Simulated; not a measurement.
# What PBEsol and r²SCAN cost for RbLaS2

The system is a crystal of composition RbLaS2. A relaxation of cell and atoms at the r²SCAN+rVV10 level (8 atoms, 4×4×4 k mesh) finished in 71 s, on 4 threads of an Arm Neoverse V2. Every run below took under five minutes.

Starting cell: 8 atoms, space group I-42d, edges of 7.232 Å, angles of 115.4°, 115.4° and 98.2°, 35.36 Å³ per atom. Relaxation of cell and atoms, run with an electronic-structure code. Settings: plane waves to 500 eV with PAW; a 4×4×4 k mesh; no spin polarisation. r²SCAN+rVV10 took 71 s on 4 threads of an Arm Neoverse V2. Result: relaxed volume 34.98 Å³/atom, gap 3.08 eV.

Starting cell: 8 atoms, space group P1, edges of 7.233, 7.267 and 7.209 Å, angles of 115.4°, 115.4° and 98.4°, 35.36 Å³ per atom. Relaxation of cell and atoms, computed with an electronic-structure code. Settings: plane waves to 420 eV with PAW; a 4×4×4 k mesh; no spin polarisation. PBEsol took 1.8 min on 4 threads of an Arm Neoverse V2. Result: relaxed volume 29.00 Å³/atom, gap 1.99 eV.

The r²SCAN+rVV10 run was launched with `dft run input.yaml --threads 4 --pin off --max-ram 4608MiB --backend cpu --events-out ev --progress --plain --runs-dir out`.

Each time is the wall time of a single run on a host shared with other jobs, which makes it rough. The times of the program are those of a development build of December 2026. Gaps are read on the k mesh, which can miss the band edges. Results belong to these settings; their convergence is not shown here.
